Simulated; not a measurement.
# How long does CCSD(T) take for CH9GeNOSi2?

CH9GeNOSi2 (SMILES O=CN([SiH3])[SiH2][GeH3]) has 15 atoms, and is taken here as neutral and with spin multiplicity 1. A run at the CCSD(T)/def2-SVP level (155 basis functions) took 1.7 min, on 2 threads of an Intel Xeon at 2.5 GHz (Skylake/Cascade Lake). Every run below took under five minutes.

Neighbour distances include: Ge–Si 2.39 Å, Si–N 1.78 to 1.80 Å, C–O 1.21 Å, C–N 1.38 Å. Single points, computed with an electronic-structure code. Each run used 2 threads of an Intel Xeon at 2.5 GHz (Skylake/Cascade Lake).
- MP2 (def2-TZVPP, 351 functions; 22 frozen orbitals): 42 s; energy −2826.90197 hartree, correlation energy −1.10888 hartree
- CCSD(T) (def2-SVP, 155 functions; 22 frozen orbitals): 1.7 min; energy −2826.12412 hartree, correlation energy −1.00356 hartree

No cost ratio is given, since the runs differ in settings.

Another geometry was used too. Neighbour distances include: Ge–Si 2.33 Å, Si–N 1.75 to 1.78 Å, C–O 1.21 Å, C–N 1.33 Å. Single point, run with an electronic-structure code. Settings: def2-SVP (155 functions); no search from other starts. r²SCAN-D4 took 7.2 s on 2 threads of an Intel Xeon at 2.5 GHz (Skylake/Cascade Lake). Result: energy −2828.79177 hartree, HOMO–LUMO gap 5.86 eV.

The CCSD(T)/def2-SVP run was launched with `dft run input.yaml --threads 2 --pin off --max-ram 5220MiB --events-out events.jsonl --progress --plain --runs-dir runs`.

Each time is the wall time of a single run on a host shared with other jobs, which makes it rough. The program was a development build of December 2026, and later builds may differ in speed. Unless noted, its times include a search for a lower state from other starts. Results belong to these settings; their convergence is not shown here.
